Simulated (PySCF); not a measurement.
# The cost of calculations on CH8AsGa

CH8AsGa (SMILES C[AsH2+][GaH3-]) has 11 atoms, and is taken here as neutral and with spin multiplicity 1. A TDDFT calculation at the PBE0/def2-SVPD level (160 basis functions) took 20 s in PySCF, on 1 thread of an Arm Neoverse V1. Every run below took under a minute.

Neighbour distances include: Ga–As 2.66 Å, C–As 1.96 Å, As–H 1.50 Å, Ga–H 1.55 to 1.56 Å. TDDFT calculations with polarisability, computed with PySCF 2.14.0 (with in-house routines). Settings: density fitting. Each one ran with 1 thread of an Arm Neoverse V1.
- OPBE (def2-SVP, 118 functions; 3 singlets and 5 triplets; Tamm–Dancoff): 12 s; lowest singlet excitation 5.40 eV, HOMO–LUMO gap 5.32 eV
- CAM-B3LYP (def2-SVPD, 160 functions; 1 singlet and 5 triplets; continuum solvent, benzene): 18 s; lowest singlet excitation 6.41 eV, HOMO–LUMO gap 9.65 eV
- PBE0 (def2-SVPD, 160 functions; 6 singlets and 2 triplets; also fields on a grid): 20 s; lowest singlet excitation 5.91 eV, HOMO–LUMO gap 7.09 eV

No ratio to OPBE/def2-SVP is drawn for CAM-B3LYP/def2-SVPD or PBE0/def2-SVPD, since the runs differ in settings.

Times are wall-clock times, each measured once on a shared host, where other jobs can slow it. Results belong to these settings; their convergence is not shown here.
